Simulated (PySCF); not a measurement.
The cost of calculations on C3H10GeOSi

C3H10GeOSi (SMILES [GeH3][O]C1CC[SiH2]1) has 16 atoms, and is taken here as neutral and with spin multiplicity 1. A TDDFT calculation at the PBE0/def2-SVPD level (225 basis functions) finished in 35 s in PySCF, on 1 thread of an Intel Xeon Platinum 8488C (Sapphire Rapids).

Neighbour distances include: Ge–O 1.74 Å, Si–C 1.92 to 1.93 Å, C–O 1.42 Å, C–C 1.54 Å. TDDFT calculations with polarisability, computed with PySCF 2.14.0 (with in-house routines). Settings: density fitting.

Method   Basis                      Lowest singlet excitation (eV)  HOMO–LUMO gap (eV)  Wall time  Hardware                                               Notes
PBE0     def2-SVPD (225 functions)  6.02                            7.24                35 s       1 thread, Intel Xeon Platinum 8488C (Sapphire Rapids)  6 singlets and 2 triplets
ωB97X-D  STO-3G (57 functions)      7.86                            13.57               9.8 s      1 thread, Arm Neoverse N1                              1 singlet and 2 triplets

No cost ratio is given, since the runs differ in hardware and settings.

Times are wall-clock times, each measured once on a shared host, where other jobs can slow it. Results belong to these settings; their convergence is not shown here.
